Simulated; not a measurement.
# The cost of calculations on CH6NO

CH6NO (SMILES C=[NH2+].O) has 9 atoms, and is taken here with a charge of +1 and with spin multiplicity 1. A run at the r²SCAN-D4/def2-SVP level (72 basis functions) needed 2.4 s, on 1 thread of an Intel Xeon at 2.5 GHz (Skylake/Cascade Lake). Every run below took under ten seconds.

Neighbour distances: C–N 1.30 Å, O–H 0.97 Å, N–H 1.01 Å, C–H 1.08 Å. No bond of normal length joins CH4N and H2O, which come within 1.89 Å. Single points, run with an electronic-structure code. Each run used 1 thread of an Intel Xeon at 2.5 GHz (Skylake/Cascade Lake).
- r²SCAN-D4 (def2-SVP, 72 functions; no search from other starts): 2.4 s; energy −171.18827 hartree
- HF (STO-3G, 21 functions): 0.27 s; energy −168.24055 hartree

No cost ratio is given, since the runs differ in settings.

The r²SCAN-D4/def2-SVP run was launched with `dft run input.yaml --threads 1 --pin off --max-ram 2610MiB --events-out events.jsonl --progress --plain --runs-dir runs`.

Times are wall-clock times, each measured once on a shared host, where other jobs can slow it. The program was a development build of December 2026, and later builds may differ in speed. Unless noted, its times include a search for a lower state from other starts. Results belong to these settings; their convergence is not shown here.
